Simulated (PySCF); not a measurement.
# Timings for C8H9F: BP86 and PBE0

C8H9F (SMILES Cc1ccccc1CF) has 18 atoms, and is taken here as neutral and with spin multiplicity 1. An NMR calculation at the PBE0/6-311G** level (216 basis functions) needed 30 s in PySCF, on 1 thread of an Arm Neoverse V2.

Neighbour distances: C–F 1.37 Å, C–C 1.38 to 1.50 Å, C–H 1.08 to 1.10 Å. NMR calculations with field gradients, computed with PySCF 2.14.0 (with in-house routines). Settings: density fitting.
- BP86 (pcSseg-1, 198 functions; also a triplet excitation): 35 s on 1 thread of an Intel Xeon 6975P-C (Granite Rapids); mean C shielding 69.3 ppm, mean H shielding 26.32 ppm, HOMO–LUMO gap 4.97 eV
- PBE0 (6-311G**, 216 functions): 30 s on 1 thread of an Arm Neoverse V2; mean C shielding 77.1 ppm, mean H shielding 26.66 ppm, HOMO–LUMO gap 6.88 eV

No cost ratio is given, since the runs differ in hardware and settings.

Times are wall-clock times, each measured once on a host shared with other jobs, which makes it rough. Results belong to these settings; their convergence is not shown here.
